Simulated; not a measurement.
# How long does HSE06 take for TlSb?

The system is a crystal of composition TlSb. A run at the HSE06 level (2 atoms, 6×6×6 k mesh) needed 35 s, on 2 threads of an Arm Neoverse V1. Every run below took under a minute.

Cell: 2 atoms, space group Fm-3m, edges of 4.398 Å, angles of 60°, 30.08 Å³ per atom. Single points with forces and stress, run with an electronic-structure code. Settings: no spin polarisation.

| Method | Basis | k mesh | Gap (eV) | Pressure (GPa) | Wall time | Hardware | Notes |
| --- | --- | --- | --- | --- | --- | --- | --- |
| PBE | PAW, 420 eV | 8×8×8 | none | 1.3 | 1.9 s | 2 threads, Arm Neoverse V1 | also bands on a path |
| r²SCAN | PAW, 500 eV | 6×6×6 | none | 0.0 | 2.1 s | 4 threads, Arm Neoverse N1 |  |
| HSE06 | PAW, 420 eV | 6×6×6 | none | −0.7 | 35 s | 2 threads, Arm Neoverse V1 |  |

No ratio to PBE is drawn for r²SCAN or HSE06, since the runs differ in hardware or settings.

Starting cell: 2 atoms, space group Fm-3m, edges of 4.446 Å, angles of 60°, 31.06 Å³ per atom. Relaxation of cell and atoms, computed with an electronic-structure code. Further output: fields on a grid. Settings: plane waves to 500 eV with PAW; a 6×6×6 k mesh; no spin polarisation. r²SCAN took 8.3 s on 2 threads of an Arm Neoverse V1. Result: relaxed volume 30.08 Å³/atom, no gap.

The HSE06 run was launched with `dft run input.yaml --threads 2 --pin off --max-ram 2211MiB --backend cpu --events-out ev --progress --plain --runs-dir out`.

Each time is the wall time of a single run on a host shared with other jobs, which makes it rough. The times of the program are those of a development build of December 2026. The results hold for the settings shown, and need not be converged.
